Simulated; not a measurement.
How long does HSE06 take for InAl3As4?

The system is a crystal of composition InAl3As4. A run at the HSE06 level (8 atoms, 4×4×4 k mesh) finished in 1.9 min, on one NVIDIA H100 GPU and 2 threads of an AMD EPYC 7R13 (Zen 3).

Cell: 8 atoms, space group R3m, edges of 13.581 Å, angles of 17.3°, 24.20 Å³ per atom. Single points with forces, stress and bands on a path, computed with an electronic-structure code. Settings: no spin polarisation.

Method  Basis        k mesh  Gap (eV)  Pressure (GPa)  Largest force (eV/Å)  Wall time  Hardware                                            Notes
PBE     PAW, 420 eV  8×8×8   0.97      1.9             0.060                 30 s       2 threads, AMD EPYC 7R13 (Zen 3)
r²SCAN  PAW, 500 eV  8×8×8   1.41      0.0             0.003                 56 s       2 threads, AMD EPYC 7R13 (Zen 3)                    also fields on a grid
HSE06   PAW, 420 eV  4×4×4   1.69      0.2             0.020                 1.9 min    1 × NVIDIA H100 + 2 threads, AMD EPYC 7R13 (Zen 3)  also fields on a grid
PBE0    PAW, 420 eV  4×4×4   2.36      0.1             0.031                 70 s       1 × NVIDIA H100 + 2 threads, AMD EPYC 7R13 (Zen 3)

No ratio to PBE is drawn for r²SCAN, HSE06 or PBE0, since the runs differ in hardware or settings.

Starting cell: 8 atoms, space group R3m, edges of 13.716 Å, angles of 17.3°, 24.91 Å³ per atom. Relaxation of cell and atoms, run with an electronic-structure code. Settings: plane waves to 500 eV with PAW; a 6×6×6 k mesh; no spin polarisation. r²SCAN took 93 s on 2 threads of an AMD EPYC 7R13 (Zen 3). Result: relaxed volume 24.20 Å³/atom, gap 1.41 eV.

The r²SCAN (relaxation) run was launched with:
    dft run input.yaml --threads 2 --pin off --max-ram 20275MiB --backend cpu --events-out ev --progress --plain --runs-dir out

Each time is the wall time of a single run on a host shared with other jobs, which makes it rough. Other jobs may have used the GPU too. The program was a development build of December 2026, and later builds may differ in speed. Gaps are read on the k mesh, which can miss the band edges. Results belong to these settings; their convergence is not shown here.
